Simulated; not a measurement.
# Ga32SnP31: results and run times by method

The system is a supercell of composition Ga32SnP31 with a charge of +1 per cell. A run at the HSE06 level (64 atoms, 1×1×1 shifted k mesh) took 44 s, on one NVIDIA GB200 GPU and 8 threads of an Arm Neoverse V2.

Cell: 64 atoms, edges of 10.877 Å, angles of 90°, 20.11 Å³ per atom. Single point with forces, populations and analysis of states, computed with an electronic-structure code. Settings: plane waves to 420 eV with PAW; a 1×1×1 shifted k mesh; spin-polarised; symmetry off. HSE06 took 44 s on one NVIDIA GB200 GPU and 8 threads of an Arm Neoverse V2. Result: largest force 0.277 eV/Å.

At one k point in this cell, the results of HSE06 may be off.

Starting cell: 64 atoms, edges of 10.877 Å, angles of 90°, 20.11 Å³ per atom. Its atoms' positions may differ from those above. Relaxation of the atoms, run with an electronic-structure code. Further output: populations. Settings: plane waves to 420 eV with PAW; a 1×1×1 shifted k mesh; no spin polarisation; symmetry off. PBEsol took 8.9 s on one NVIDIA GB200 GPU and 8 threads of an Arm Neoverse V2. Result: gap 0.16 eV.

The HSE06 run was launched with `dft run in.yaml --threads 8 --pin off --max-ram 118750MiB --runs-dir r --events-out ev --progress --plain --backend cuda --devices 0, --max-vram 170GiB`.

Times are wall-clock times, each measured once on a host shared with other jobs, which makes it rough. Other jobs may have used the GPU too. The program was a development build of December 2026, and later builds may differ in speed. With spin, its times can include a search for a lower state. Gaps lie between the cell's highest filled and lowest empty level on the k mesh. Results belong to these settings; their convergence is not shown here.
